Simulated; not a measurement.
# Timings for Al12As11O: PBEsol and HSE06

The system is a supercell of composition Al12As11O with a charge of +1 per cell. A run at the HSE06 level (24 atoms, 1×1×1 shifted k mesh) took 17 s, on one NVIDIA H100 GPU and 4 threads of an AMD EPYC 7R13 (Zen 3). Every run below took under a minute.

Cell: 24 atoms, edges of 8.024, 8.024 and 12.037 Å, angles of 60°, 22.83 Å³ per atom. Single point with forces, populations and analysis of states, computed with an electronic-structure code. Settings: plane waves to 420 eV with PAW; a 1×1×1 shifted k mesh; no spin polarisation; symmetry off. HSE06 took 17 s on one NVIDIA H100 GPU and 4 threads of an AMD EPYC 7R13 (Zen 3). Result: gap 1.91 eV, largest force 0.187 eV/Å.

At one k point in this cell, the results of HSE06 may be off.

Starting cell: 24 atoms, edges of 8.024, 8.024 and 12.037 Å, angles of 60°, 22.83 Å³ per atom. Its atoms' positions may differ from those above. Relaxation of the atoms, computed with an electronic-structure code. Further output: populations. Settings: plane waves to 420 eV with PAW; a 1×1×1 shifted k mesh; no spin polarisation; symmetry off. PBEsol took 43 s on one NVIDIA H100 GPU and 4 threads of an AMD EPYC 7R13 (Zen 3). Result: gap 1.02 eV.

The HSE06 run was launched with `dft run in.yaml --threads 4 --pin off --max-ram 61750MiB --runs-dir r --events-out ev --progress --plain --backend cuda --devices 0, --max-vram 37GiB`.

Times are wall-clock times, each measured once on a shared host, where other jobs can slow it. Other jobs may have used the GPU too. The times of the program are those of a development build of December 2026. Gaps lie between the cell's highest filled and lowest empty level on the k mesh. The 1×1×1 mesh is coarse, and a denser one would cost more. Results belong to these settings; their convergence is not shown here.
